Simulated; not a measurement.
# What r²SCAN and CCSD(T) cost for C4H6N2SSe

C4H6N2SSe (SMILES [SeH]CCc1ncsn1) has 14 atoms, and is taken here as neutral and with spin multiplicity 1. A run at the CCSD(T)/def2-SVP level (164 basis functions) needed 76 s, on 4 threads of an Arm Neoverse V2. Every run below took under five minutes.

Neighbour distances include: C–Se 1.95 Å, N–S 1.66 Å, C–S 1.72 Å, C–N 1.30 to 1.37 Å. Single points, computed with an electronic-structure code. Each run used 4 threads of an Arm Neoverse V2.
- PBE0 (def2-SVPD, 236 functions; also forces): 9.0 s; energy −3063.95914 hartree, HOMO–LUMO gap 5.07 eV, dipole 2.46 D
- MP2 (def2-TZVPP, 360 functions; 20 frozen orbitals): 15 s; energy −3062.83075 hartree, correlation energy −1.49889 hartree
- CCSD(T) (def2-SVP, 164 functions; 20 frozen orbitals): 76 s; energy −3061.91371 hartree, correlation energy −1.32605 hartree

No ratio to PBE0/def2-SVPD is drawn for MP2/def2-TZVPP or CCSD(T)/def2-SVP, since the runs differ in settings.

Another geometry was used too. Neighbour distances include: C–Se 1.97 Å, N–S 1.63 Å, C–S 1.73 Å, C–N 1.29 to 1.36 Å. Single point, computed with an electronic-structure code. Settings: def2-SVP (164 functions); no search from other starts. r²SCAN-D4 took 2.8 s on 4 threads of an Arm Neoverse V2. Result: energy −3064.48096 hartree.

The CCSD(T)/def2-SVP run was launched with `dft run input.yaml --threads 4 --pin off --max-ram 7830MiB --events-out events.jsonl --progress --plain --runs-dir runs`.

Times are wall-clock times, each measured once on a shared host, where other jobs can slow it. The times of the program are those of a development build of December 2026. Unless noted, its times include a search for a lower state from other starts. The results hold for the settings shown, and need not be converged.
